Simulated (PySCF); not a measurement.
# What PBE0 and B3LYP cost for CH10OSi3

CH10OSi3 (SMILES O[SiH]([SiH3])C[SiH3]) has 15 atoms, and is taken here as neutral and with spin multiplicity 1. A TDDFT calculation at the B3LYP/def2-SVPD level (195 basis functions) finished in 48 s in PySCF, on 1 thread of an Arm Neoverse N1.

Neighbour distances include: Si–Si 2.34 Å, Si–O 1.68 Å, Si–C 1.88 Å, Si–H 1.49 to 1.50 Å. NMR calculation with field gradients, computed with PySCF 2.14.0 (with in-house routines). Settings: pcSseg-1 (156 functions); density fitting. PBE0 took 12 s on 1 thread of an Intel Xeon 6975P-C (Granite Rapids). Result: mean C shielding 189.0 ppm, mean H shielding 28.37 ppm, HOMO–LUMO gap 7.94 eV.

Another geometry was used too. Neighbour distances include: Si–Si 2.30 Å, Si–O 1.64 Å, Si–C 1.90 to 1.91 Å, Si–H 1.46 to 1.48 Å. TDDFT calculation with polarisability, run with PySCF 2.14.0 (with in-house routines). Settings: def2-SVPD (195 functions); density fitting. B3LYP (8 singlets and 3 triplets) took 48 s on 1 thread of an Arm Neoverse N1. Result: lowest singlet excitation 6.44 eV, HOMO–LUMO gap 7.40 eV.

Each time is the wall time of a single run on a shared host, where other jobs can slow it. Results belong to these settings; their convergence is not shown here.
